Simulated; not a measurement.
# Timings for CH6BGeN: PBE and HSE06

CH6BGeN has 10 atoms, and is taken here as neutral and with spin multiplicity 3, which need not be its ground state. A run at the HSE06/pcseg-2 level (217 basis functions) needed 14 s, on 4 threads of an Arm Neoverse V1. Every run below took under a minute.

Neighbour distances include: Ge–N 1.86 Å, C–N 1.27 Å, B–N 1.64 Å, B–C 1.56 Å. Single point, run with an electronic-structure code. Settings: pcseg-2 (217 functions); unrestricted. HSE06 took 14 s on 4 threads of an Arm Neoverse V1. Result: energy −2197.78074 hartree.

Another geometry was used too. Neighbour distances include: Ge–N 2.03 Å, C–N 1.37 Å, B–N 1.71 Å, B–C 1.49 Å. The geometry need not be a minimum. Single point with forces, run with an electronic-structure code. Settings: def2-mTZVP (111 functions); restricted open-shell. PBE took 12 s on 4 threads of an Arm Neoverse V1. Result: energy −2197.59202 hartree, dipole 2.86 D.

The HSE06/pcseg-2 run was launched with `dft run in.yaml --threads 4 --pin off --events-out ev --progress --plain --max-ram 10444MiB`.

Times are wall-clock times, each measured once on a shared host, where other jobs can slow it. The times of the program are those of a development build of December 2026. Unless noted, its times include a search for a lower state from other starts. Results belong to these settings; their convergence is not shown here.
